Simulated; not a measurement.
# Si2H5OF: results and run times by method

Si2H5OF (SMILES F[SiH][OH+][SiH3]) has 9 atoms, and is taken here with a charge of +1 and with spin multiplicity 2. A run at the CCSD(T)/def2-SVP level (89 basis functions) finished in 11 s, on 1 thread of an Intel Xeon 6975P-C (Granite Rapids). Every run below took under a minute.

Neighbour distances: Si–F 1.59 Å, Si–O 1.82 to 1.83 Å, Si–H 1.47 to 1.49 Å, O–H 0.98 Å. Single points, computed with an electronic-structure code. Settings: unrestricted. Hardware for each run: 1 thread of an Intel Xeon 6975P-C (Granite Rapids).
- PBE0 (def2-TZVPD, 211 functions; also forces): 9.3 s; energy −756.51051 hartree
- MP2 (def2-TZVPP, 216 functions; 12 frozen orbitals): 5.7 s; energy −755.71031 hartree, correlation energy −0.70284 hartree
- CCSD(T) (def2-SVP, 89 functions; 12 frozen orbitals): 11 s; energy −755.16267 hartree, correlation energy −0.59592 hartree

No ratio to PBE0/def2-TZVPD is drawn for MP2/def2-TZVPP or CCSD(T)/def2-SVP, since the runs differ in settings.

Another geometry was used too. Neighbour distances: Si–F 1.59 Å, Si–O 1.76 to 1.83 Å, Si–H 1.44 to 1.46 Å, O–H 0.97 Å. Single point, computed with an electronic-structure code. Settings: def2-SVP (89 functions); unrestricted; no search from other starts. r²SCAN-D4 took 5.7 s on 1 thread of an Arm Neoverse V2. Result: energy −756.36806 hartree.

The CCSD(T)/def2-SVP run was launched with `dft run input.yaml --threads 1 --pin off --max-ram 2610MiB --events-out events.jsonl --progress --plain --runs-dir runs`.

Each time is the wall time of a single run on a shared host, where other jobs can slow it. The program was a development build of December 2026, and later builds may differ in speed. Unless noted, its times include a search for a lower state from other starts. Results belong to these settings; their convergence is not shown here.
